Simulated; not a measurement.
# The cost of calculations on Bi2Te5

The system is a crystal of composition Bi2Te5. A run at the r²SCAN level (7 atoms, 12×12×12 k mesh) finished in 3.8 min, on 1 thread of an AMD EPYC 7R43 (Zen 3).

Cell: 7 atoms, space group R-3m, edges of 12.945 Å, angles of 20.8°, 34.14 Å³ per atom. Single points with forces and stress, run with an electronic-structure code. Settings: no spin polarisation.
- PBE (plane waves to 420 eV with PAW; 6×6×6 mesh): 8.4 s on 4 threads of an AMD EPYC 7R43 (Zen 3); no gap, pressure 0.0 GPa, largest force 0.101 eV/Å
- r²SCAN (plane waves to 500 eV with PAW; 12×12×12 mesh): 3.8 min on 1 thread of an AMD EPYC 7R43 (Zen 3); no gap, pressure −0.6 GPa, largest force 0.124 eV/Å

No cost ratio is given, since the runs differ in hardware and settings.

The r²SCAN run was launched with `dft run input.yaml --threads 1 --pin off --max-ram 2560MiB --backend cpu --events-out ev --progress --plain --runs-dir out`.

Each time is the wall time of a single run on a host shared with other jobs, which makes it rough. The program was a development build of December 2026, and later builds may differ in speed. Results belong to these settings; their convergence is not shown here.
